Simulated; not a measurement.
# How long does RPA@PBE take for PtS2?

PtS2 has 3 atoms, and is taken here as neutral and with spin multiplicity 1. A run at the RPA@PBE/def2-TZVP level (114 basis functions) took 1.4 s, on 4 threads of an Arm Neoverse V2, building on an earlier run. Every run below took under ten seconds.

Neighbour distances: Pt–S 2.07 Å. Single points, run with an electronic-structure code. Settings: def2-TZVP (114 functions); core potential; started from an earlier run. Each one ran with 4 threads of an Arm Neoverse V2.

| Method | Energy (hartree) | Correlation energy (hartree) | HOMO–LUMO gap (eV) | Wall time | Notes |
| --- | --- | --- | --- | --- | --- |
| PBE-D4 | −915.50084 | – | 1.41 | 0.70 s | no search from other starts |
| revPBE-D4 | −915.73834 | – | 1.40 | 0.70 s | no search from other starts |
| B97M-V | −915.54258 | – | 1.61 | 2.7 s | no search from other starts |
| r²SCAN-D4 | −915.77688 | – | 1.67 | 1.8 s | no search from other starts |
| LC-ωPBE | −915.49448 | – | 7.35 | 2.1 s | no search from other starts |
| PBE0-D4 | −915.47201 | – | 3.25 | 1.2 s |  |
| ωB97X-V | −915.56106 | – | 7.07 | 4.0 s | no search from other starts |
| MP2 | −914.33506 | −0.90873 | – | 3.6 s | 10 frozen orbitals; no search from other starts |
| RPA@PBE | −914.58481 | −1.21214 | – | 1.4 s | 10 frozen orbitals; no search from other starts |

No ratio to PBE-D4 is drawn for the higher levels, because of different settings or a start from an earlier run.

The RPA@PBE run was launched with `dft run in.yaml --threads 4 --pin off --events-out ev --progress --plain --max-ram 3916MiB`.

Each time is the wall time of a single run on a shared host, where other jobs can slow it. The times of the program are those of a development build of December 2026. Unless noted, its times include a search for a lower state from other starts. The results hold for the settings shown, and need not be converged.
